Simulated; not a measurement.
How long does CCSD(T) take for CHFSnZn?

CHFSnZn has 5 atoms, and is taken here as neutral and with spin multiplicity 1. A run at the CCSD(T)/def2-SVP level (90 basis functions) finished in 11 s, on 1 thread of an Arm Neoverse V1. Every run below took under a minute.

Neighbour distances include: Zn–Sn 2.90 Å, Sn–F 2.24 Å, Sn–C 2.06 Å, Zn–F 1.95 Å. Single points, computed with an electronic-structure code. Settings: core potential. Hardware for each run: 1 thread of an Arm Neoverse V1.

Method   Basis                       Energy (hartree)  Correlation energy (hartree)  HOMO–LUMO gap (eV)  Dipole (D)  Wall time  Notes
PBE0     def2-TZVPD (193 functions)  −2131.88961       –                             2.98                1.41        17 s       also forces
MP2      def2-TZVPP (190 functions)  −2130.62104       −1.57212                      –                   –           14 s       11 frozen orbitals
CCSD(T)  def2-SVP (90 functions)     −2129.43796       −0.81241                      –                   –           11 s       11 frozen orbitals

No ratio to PBE0/def2-TZVPD is drawn for MP2/def2-TZVPP or CCSD(T)/def2-SVP, since the runs differ in settings.

Another geometry was used too. Neighbour distances include: Zn–Sn 3.10 Å, Sn–F 2.29 Å, Sn–C 2.06 Å, Zn–F 2.12 Å. Single point, computed with an electronic-structure code. Settings: def2-SVP (90 functions); no search from other starts; core potential. r²SCAN-D4 took 3.9 s on 1 thread of an Arm Neoverse V1. Result: energy −2131.83585 hartree.

The CCSD(T)/def2-SVP run was launched with:
    dft run input.yaml --threads 1 --pin off --max-ram 2610MiB --events-out events.jsonl --progress --plain --runs-dir runs

Each time is the wall time of a single run on a shared host, where other jobs can slow it. The times of the program are those of a development build of December 2026. Unless noted, its times include a search for a lower state from other starts. Results belong to these settings; their convergence is not shown here.
